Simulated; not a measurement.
# What PBE and CCSD(T) cost for AlBNH4

AlBNH4 has 7 atoms, and is taken here as neutral and with spin multiplicity 2. A run at the CCSD(T)/def2-TZVPP level (160 basis functions) took 38 s, on 2 threads of an Arm Neoverse V2. Every run below took under a minute.

Neighbour distances include: Al–N 1.87 Å, Al–B 2.30 Å, B–N 1.34 Å, Al–H 1.58 Å. Single points, run with an electronic-structure code. Settings: def2-TZVPP (160 functions); unrestricted. Each run used 2 threads of an Arm Neoverse V2.

| Method | Energy (hartree) | Correlation energy (hartree) | Wall time | Notes |
| --- | --- | --- | --- | --- |
| PBE-D4 | −324.20406 | – | 1.8 s |  |
| r²SCAN-D4 | −324.38084 | – | 4.4 s |  |
| B3LYP-D4 | −324.49347 | – | 2.6 s |  |
| PBE0-D4 | −324.23791 | – | 2.5 s |  |
| ωB97M-V | −324.39193 | – | 8.5 s |  |
| CCSD(T) | −323.83510 | −0.42246 | 38 s | 7 frozen orbitals |

No ratio to PBE-D4 is drawn for the higher levels, because of different settings or searches for a lower state.

The CCSD(T) run was launched with `dft run in.yaml --threads 2 --pin off --events-out ev --progress --plain --max-ram 4352MiB`.

Each time is the wall time of a single run on a host shared with other jobs, which makes it rough. The program was a development build of December 2026, and later builds may differ in speed. Unless noted, its times include a search for a lower state from other starts. The results hold for the settings shown, and need not be converged.
